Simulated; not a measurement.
# How long does r²SCAN take for Ge2As?

The system is a crystal of composition Ge2As. A run at the r²SCAN level (6 atoms, 10×10×10 k mesh) finished in 4.2 min, on 1 thread of an Intel Xeon at 2.5 GHz (Skylake/Cascade Lake).

Starting cell: 6 atoms, space group Imma, edges of 6.903 Å, angles of 140.2°, 61.1° and 135.7°, 24.25 Å³ per atom. Relaxation of cell and atoms, run with an electronic-structure code. Settings: plane waves to 420 eV with PAW; a 10×10×10 k mesh; no spin polarisation. PBE took 15 min on 1 thread of an Intel Xeon at 2.5 GHz (Skylake/Cascade Lake). Result: relaxed volume 23.76 Å³/atom, no gap.

Another cell: 6 atoms, space group Imma, edges of 6.840 Å, angles of 139°, 61.2° and 136.7°, 23.76 Å³ per atom. Single point with forces and stress, run with an electronic-structure code. Settings: plane waves to 500 eV with PAW; a 10×10×10 k mesh; no spin polarisation. r²SCAN took 4.2 min on 1 thread of an Intel Xeon at 2.5 GHz (Skylake/Cascade Lake). Result: no gap, pressure −2.4 GPa, largest force 0.164 eV/Å.

The r²SCAN run was launched with `dft run input.yaml --threads 1 --pin off --max-ram 2560MiB --backend cpu --events-out ev --progress --plain --runs-dir out`.

Times are wall-clock times, each measured once on a host shared with other jobs, which makes it rough. The times of the program are those of a development build of December 2026. The results hold for the settings shown, and need not be converged.
